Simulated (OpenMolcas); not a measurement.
# How long does B3LYP take for AlHClF?

AlHClF has 4 atoms, and is taken here with a charge of +1 and with spin multiplicity 2. A run at the B3LYP/STO-3G level (24 basis functions) finished in 8.4 s in OpenMolcas, on 1 thread of an Arm Neoverse V2. Every run below took under a minute.

Neighbour distances: Al–Cl 2.02 Å, Al–F 1.65 Å, Al–H 1.51 Å. Single points, computed with OpenMolcas 26.06. Settings: STO-3G (24 functions); unrestricted. Each run used 1 thread of an Arm Neoverse V2.
- r²SCAN: 11 s; energy −793.42464 hartree
- HF: 2.0 s; energy −792.04343 hartree
- B3LYP: 8.4 s; energy −793.46522 hartree
- M06-2X: 11 s; energy −793.48708 hartree
- PBE0: 6.3 s; energy −793.14522 hartree

With matching settings and hardware, PBE0 took about 0.57 times as long as r²SCAN. A ratio under one can come from fewer iterations or a quieter host.

The B3LYP run was launched with `pymolcas job.inp > job.log`.

Times are wall-clock times, each measured once on a host shared with other jobs, which makes it rough. Results belong to these settings; their convergence is not shown here.
